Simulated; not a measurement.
# How long does r²SCAN take for C7H5PS?

C7H5PS (SMILES C#Cc1ccc(S)cp1) has 14 atoms, and is taken here as neutral and with spin multiplicity 1. A run at the r²SCAN-D4/def2-SVP level (159 basis functions) needed 6.0 s, on 2 threads of an Arm Neoverse V1.

Neighbour distances include: C–S 1.77 Å, C–P 1.73 to 1.75 Å, C–C 1.20 to 1.41 Å, S–H 1.33 Å. Single points, computed with an electronic-structure code. Each one ran with 2 threads of an Arm Neoverse V1.
- r²SCAN-D4 (def2-SVP, 159 functions; no search from other starts): 6.0 s; energy −1008.58112 hartree, HOMO–LUMO gap 3.14 eV
- HF (STO-3G, 58 functions): 0.52 s; energy −994.71746 hartree

No ratio is drawn from the two times, since the runs differ in settings.

The r²SCAN-D4/def2-SVP run was launched with `dft run input.yaml --threads 2 --pin off --max-ram 5220MiB --events-out events.jsonl --progress --plain --runs-dir runs`.

Each time is the wall time of a single run on a host shared with other jobs, which makes it rough. The times of the program are those of a development build of December 2026. Unless noted, its times include a search for a lower state from other starts. The results hold for the settings shown, and need not be converged.
